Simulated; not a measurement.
# What PBE and HSE06 cost for LaSi11O24

The system is a supercell of composition LaSi11O24 with a charge of −1 per cell. A run at the HSE06 level (36 atoms, 1×1×1 shifted k mesh) took 19 s, on 8 threads of an AMD EPYC 7R43 (Zen 3), building on an earlier run. Every run below took under a minute.

Cell: 36 atoms, edges of 7.454, 7.454 and 10.042 Å, angles of 70.3°, 70.3° and 71.4°, 13.36 Å³ per atom. Single points with forces, run with an electronic-structure code. Settings: a 1×1×1 shifted k mesh; no spin polarisation. Each run used 8 threads of an AMD EPYC 7R43 (Zen 3).

| Method | Basis | Gap (eV) | Largest force (eV/Å) | Wall time | Notes |
| --- | --- | --- | --- | --- | --- |
| PBE | PAW (an earlier set), 550 eV | 5.25 | 0.034 | 4.3 s |  |
| r²SCAN | PAW (an earlier set), 500 eV | 5.81 | 0.559 | 4.5 s |  |
| HSE06 | PAW (an earlier set), 420 eV | 6.99 | 0.673 | 19 s | started from an earlier run; also populations and analysis of states |

No ratio to PBE is drawn for r²SCAN or HSE06, since the runs differ in settings.

The HSE06 run was launched with `dft run input.yaml --threads 8 --pin off --max-ram 18841MiB --backend cpu --events-out ev --progress --plain --runs-dir out`.

Each time is the wall time of a single run on a shared host, where other jobs can slow it. The program was a development build of December 2026, and later builds may differ in speed. Gaps lie between the cell's highest filled and lowest empty level on the k mesh. The 1×1×1 mesh is coarse, and a denser one would cost more. The results hold for the settings shown, and need not be converged.
